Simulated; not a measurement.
# CH4AlInO: results and run times by method

CH4AlInO has 8 atoms, and is taken here as neutral and with spin multiplicity 1. A run at the CCSD(T)/def2-SVP level (92 basis functions) needed 9.6 s, on 1 thread of an Intel Xeon Platinum 8488C (Sapphire Rapids). Every run below took under ten seconds.

Neighbour distances include: In–Al 3.26 Å, In–O 2.18 Å, Al–O 1.91 Å, Al–C 1.94 Å. Single points, run with an electronic-structure code. Settings: core potential. Each run used 1 thread of an Intel Xeon Platinum 8488C (Sapphire Rapids).
- MP2 (def2-TZVPP, 210 functions; 11 frozen orbitals): 9.0 s; energy −547.02981 hartree, correlation energy −0.77130 hartree
- CCSD(T) (def2-SVP, 92 functions; 11 frozen orbitals): 9.6 s; energy −546.55498 hartree, correlation energy −0.52199 hartree

No ratio is drawn from the two times, since the runs differ in settings.

The CCSD(T)/def2-SVP run was launched with `dft run input.yaml --threads 1 --pin off --max-ram 2610MiB --events-out events.jsonl --progress --plain --runs-dir runs`.

Each time is the wall time of a single run on a host shared with other jobs, which makes it rough. The times of the program are those of a development build of December 2026. Unless noted, its times include a search for a lower state from other starts. The results hold for the settings shown, and need not be converged.
